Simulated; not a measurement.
# What PBE and MP2 cost for Ga12Sb12H32

Ga12Sb12H32 has 56 atoms, and is taken here as neutral and with spin multiplicity 1. A run at the MP2/def2-SVP level (856 basis functions) took 21 s, on one NVIDIA H100 GPU and 11 threads of an AMD EPYC 7R13 (Zen 3), building on an earlier run.

Neighbour distances: Ga–Sb 2.62 to 2.74 Å, Sb–H 1.71 to 1.72 Å, Ga–H 1.57 to 1.59 Å. Single points, run with an electronic-structure code. Settings: no search from other starts; core potential; started from an earlier run. Each run used one NVIDIA H100 GPU and 11 threads of an AMD EPYC 7R13 (Zen 3).
- PBE-D4 (def2-TZVP, 1368 functions; density fitting): 11 s; energy −25997.61788 hartree, HOMO–LUMO gap 2.97 eV
- r²SCAN-D4 (def2-SVP, 856 functions; density fitting): 7.5 s; energy −25999.11485 hartree, HOMO–LUMO gap 3.35 eV
- HSE06-D4 (def2-SVP, 856 functions; density fitting; also forces): 32 s; energy −25995.18628 hartree, HOMO–LUMO gap 3.81 eV, dipole 3.96 D
- PBE0-D4 (def2-TZVP, 1368 functions; density fitting): 21 s; energy −25998.27045 hartree, HOMO–LUMO gap 4.45 eV
- MP2 (def2-SVP, 856 functions; 156 frozen orbitals): 21 s; energy −25970.27538 hartree, correlation energy −4.21237 hartree

No ratio to PBE-D4/def2-TZVP is drawn for the higher levels, because of different settings or a start from an earlier run.

The MP2/def2-SVP run was launched with `dft run in.yaml --threads 11 --pin off --events-out ev --progress --plain --max-ram 174080MiB --backend cuda --devices 0, --max-vram 75GiB`.

Times are wall-clock times, each measured once on a host shared with other jobs, which makes it rough. The times of the program are those of a development build of December 2026. The results hold for the settings shown, and need not be converged.
